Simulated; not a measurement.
# The cost of calculations on Ni3Pb2S2

The system is a crystal of composition Ni3Pb2S2. A relaxation of cell and atoms at the r²SCAN level (7 atoms, 6×6×6 k mesh) needed 3.9 min, on 4 threads of an Arm Neoverse V1.

Starting cell: 7 atoms, space group R-3m, edges of 5.576 Å, angles of 60°, 17.51 Å³ per atom. Relaxations of cell and atoms, run with an electronic-structure code.

| Method | Basis | k mesh | Relaxed volume (Å³/atom) | Gap (eV) | Wall time | Hardware | Notes |
| --- | --- | --- | --- | --- | --- | --- | --- |
| PBE | PAW, 420 eV | 4×4×4 | 18.38 | none | 68 s | 1 thread, AMD EPYC 7571 | no spin polarisation |
| r²SCAN | PAW, 500 eV | 6×6×6 | 17.77 | none | 3.9 min | 4 threads, Arm Neoverse V1 | spin-polarised; also fields on a grid |

No ratio is drawn from the two times, since the runs differ in hardware and settings.

The r²SCAN run was launched with `dft run input.yaml --threads 4 --pin off --max-ram 11264MiB --backend cpu --events-out ev --progress --plain --runs-dir out`.

Each time is the wall time of a single run on a host shared with other jobs, which makes it rough. The times of the program are those of a development build of December 2026. With spin, its times can include a search for a lower state. Some runs may not have reached the lowest state. The results hold for the settings shown, and need not be converged.
